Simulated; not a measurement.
# What r²SCAN and LC-ωPBE cost for C7H8O

C7H8O (SMILES Cc1cccc(O)c1) has 16 atoms, and is taken here as neutral and with spin multiplicity 3, which need not be its ground state. A run at the LC-ωPBE/pcseg-2 level (352 basis functions) finished in 15 s, on one NVIDIA H100 GPU and 2 threads of an AMD EPYC 7R13 (Zen 3). Every run below took under a minute.

Neighbour distances: C–O 1.36 Å, C–C 1.38 to 1.50 Å, O–H 0.96 Å, C–H 1.08 to 1.09 Å. Single point with forces, run with an electronic-structure code. Settings: pcseg-2 (352 functions); unrestricted. LC-ωPBE took 15 s on one NVIDIA H100 GPU and 2 threads of an AMD EPYC 7R13 (Zen 3). Result: energy −346.53059 hartree, dipole 0.78 D.

Neighbour distances: C–O 1.36 Å, C–C 1.38 to 1.50 Å, O–H 0.96 Å, C–H 1.08 to 1.09 Å. Single point, computed with an electronic-structure code. Settings: def2-SVP (152 functions); unrestricted; no search from other starts. r²SCAN-D4 took 14 s on 2 threads of an Intel Xeon at 2.5 GHz (Skylake/Cascade Lake). Result: energy −346.18864 hartree.

The LC-ωPBE/pcseg-2 run was launched with `dft run in.yaml --threads 2 --pin off --events-out ev --progress --plain --max-ram 32768MiB --backend cuda --devices 0, --max-vram 18GiB`.

Times are wall-clock times, each measured once on a shared host, where other jobs can slow it. Other jobs may have used the GPU too. The program was a development build of December 2026, and later builds may differ in speed. Unless noted, its times include a search for a lower state from other starts. Results belong to these settings; their convergence is not shown here.
